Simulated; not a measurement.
What B3LYP5 and r²SCAN50 cost for WN3H5O

WN3H5O has 10 atoms, and is taken here with a charge of +1 and with spin multiplicity 2. A run at the r²SCAN50/x2c-TZVPPall level (291 basis functions) needed 4.2 min, on 4 threads of an Arm Neoverse N1. Every run below took under five minutes.

Neighbour distances: W–O 1.91 Å, W–N 1.75 to 1.95 Å, O–H 0.96 Å, N–H 1.01 Å. Single points, computed with an electronic-structure code. Settings: unrestricted. Hardware for each run: 4 threads of an Arm Neoverse N1.

Method    Basis                         Energy (hartree)  Wall time  Notes
B3LYP5    def2-mTZVP (132 functions)    −309.28305        34 s       core potential
r²SCAN50  x2c-TZVPPall (291 functions)  −16387.55097      4.2 min    also forces

No ratio is drawn from the two times, since the runs differ in settings. ⟨S²⟩ of the unrestricted determinant reaches 0.96, against 0.75 for a pure spin state.

The r²SCAN50/x2c-TZVPPall run was launched with:
    dft run in.yaml --threads 4 --pin off --events-out ev --progress --plain --max-ram 10444MiB

Times are wall-clock times, each measured once on a shared host, where other jobs can slow it. The times of the program are those of a development build of December 2026. Unless noted, its times include a search for a lower state from other starts. Results belong to these settings; their convergence is not shown here.
